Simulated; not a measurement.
# The cost of calculations on C2H10GaNO

C2H10GaNO (SMILES [CH3][Ga-]([CH3])([NH3+])[OH]) has 15 atoms, and is taken here as neutral and with spin multiplicity 1. A run at the CCSD(T)/def2-SVP level (138 basis functions) needed 16 s, on 4 threads of an Intel Xeon Platinum 8259CL (Cascade Lake).

Neighbour distances include: Ga–O 1.85 Å, Ga–N 2.16 Å, Ga–C 1.98 Å, O–H 0.96 Å. Single points, run with an electronic-structure code. Each run used 4 threads of an Intel Xeon Platinum 8259CL (Cascade Lake).

| Method | Basis | Energy (hartree) | Correlation energy (hartree) | HOMO–LUMO gap (eV) | Dipole (D) | Wall time | Notes |
| --- | --- | --- | --- | --- | --- | --- | --- |
| BLYP-D4 | def2-TZVPP (312 functions) | −2137.22157 | – | 4.66 | – | 3.2 s |  |
| revPBE-D4 | def2-TZVPP (312 functions) | −2137.03850 | – | 4.81 | – | 2.9 s |  |
| B97M-V | def2-TZVPP (312 functions) | −2136.81986 | – | 5.36 | – | 11 s |  |
| r²SCAN-D4 | def2-TZVPP (312 functions) | −2137.09592 | – | 5.84 | 3.95 | 6.0 s | also forces |
| HSE06-D4 | def2-TZVPP (312 functions) | −2136.71633 | – | 6.23 | – | 5.5 s |  |
| PBE0-D4 | def2-TZVPP (312 functions) | −2136.72945 | – | 7.00 | – | 4.9 s |  |
| ωB97X-V | def2-TZVPP (312 functions) | −2136.97961 | – | 11.20 | – | 11 s |  |
| B2PLYP | def2-TZVPP (312 functions) | −2136.68552 | – | – | – | 9.0 s | 13 frozen orbitals |
| MP2 | def2-TZVPP (312 functions) | −2135.35444 | −1.08139 | – | – | 7.0 s | 13 frozen orbitals |
| RPA@PBE | def2-TZVPP (312 functions) | −2135.93743 | −1.73417 | – | – | 9.5 s | 13 frozen orbitals |
| CCSD(T) | def2-SVP (138 functions) | −2134.73368 | −0.96157 | – | – | 16 s | 13 frozen orbitals |

With matching settings and hardware, B2PLYP/def2-TZVPP took about 2.9 times as long as BLYP-D4/def2-TZVPP, MP2/def2-TZVPP about 2.2 times and RPA@PBE/def2-TZVPP about 3.0 times. No ratio to BLYP-D4/def2-TZVPP is drawn for r²SCAN-D4/def2-TZVPP or CCSD(T)/def2-SVP, since the runs differ in settings.

The CCSD(T)/def2-SVP run was launched with `dft run in.yaml --threads 4 --pin off --events-out ev --progress --plain --max-ram 11315MiB`.

Times are wall-clock times, each measured once on a shared host, where other jobs can slow it. The program was a development build of December 2026, and later builds may differ in speed. Unless noted, its times include a search for a lower state from other starts. The results hold for the settings shown, and need not be converged.
